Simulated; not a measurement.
# MoH2O2ClF3: results and run times by method

MoH2O2ClF3 has 9 atoms, and is taken here as neutral and with spin multiplicity 1. A run at the r²SCAN-D4/def2-SVP level (129 basis functions) needed 4.2 s, on 2 threads of an Arm Neoverse V1. Every run below took under ten seconds.

Neighbour distances include: Mo–Cl 2.17 Å, Mo–F 1.77 to 1.79 Å, Mo–O 1.65 to 1.75 Å, F–H 0.96 Å. No bond of normal length joins MoHO2ClF2 and HF, which come within 1.58 Å. Single points, computed with an electronic-structure code. Each one ran with 2 threads of an Arm Neoverse V1.

| Method | Basis | Energy (hartree) | HOMO–LUMO gap (eV) | Wall time | Notes |
| --- | --- | --- | --- | --- | --- |
| r²SCAN-D4 | def2-SVP (129 functions) | −979.08119 | 3.46 | 4.2 s | no search from other starts; core potential |
| HF | STO-3G (63 functions) | −4833.63333 | – | 0.89 s |  |

No ratio is drawn from the two times, since the runs differ in settings.

The r²SCAN-D4/def2-SVP run was launched with `dft run input.yaml --threads 2 --pin off --max-ram 6090MiB --events-out events.jsonl --progress --plain --runs-dir runs`.

Each time is the wall time of a single run on a host shared with other jobs, which makes it rough. The times of the program are those of a development build of December 2026. Unless noted, its times include a search for a lower state from other starts. Results belong to these settings; their convergence is not shown here.
